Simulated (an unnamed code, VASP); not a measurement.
# CaGeH6 at 2 levels of theory: results, times and hardware

The system is a crystal of composition CaGeH6. A relaxation of cell and atoms at the r²SCAN+rVV10 level (8 atoms, 6×6×6 k mesh) needed 2.4 min in the unnamed code, on 4 threads of an Intel Xeon at 2.5 GHz (Skylake/Cascade Lake).

Starting cell: 8 atoms, space group R-3, edges of 4.992 Å, angles of 54.1°, 9.49 Å³ per atom. Relaxation of cell and atoms, run with the unnamed code. Settings: plane waves to 500 eV with PAW; a 6×6×6 k mesh; no spin polarisation. r²SCAN+rVV10 took 2.4 min on 4 threads of an Intel Xeon at 2.5 GHz (Skylake/Cascade Lake). Result: relaxed volume 9.88 Å³/atom, gap 0.99 eV.

The cell is the same as at the start above. Single point with forces and stress, computed with VASP 6.6.1. Settings: plane waves to 520 eV with PAW (Ca_sv, Ge_d, H); a 6×6×6 k mesh; no spin polarisation; PBEsol, with 1 MPI rank on an Intel Xeon Platinum 8488C (Sapphire Rapids). Result: gap 0.06 eV, pressure −0.1 GPa, largest force 0.010 eV/Å.

The r²SCAN+rVV10 run was launched with `dft run input.yaml --threads 4 --pin off --max-ram 4608MiB --backend cpu --events-out ev --progress --plain --runs-dir out`.

Each time is the wall time of a single run on a host shared with other jobs, which makes it rough. The times of the unnamed code are those of a development build of December 2026. Gaps are read on the k mesh, which can miss the band edges. Results belong to these settings; their convergence is not shown here.
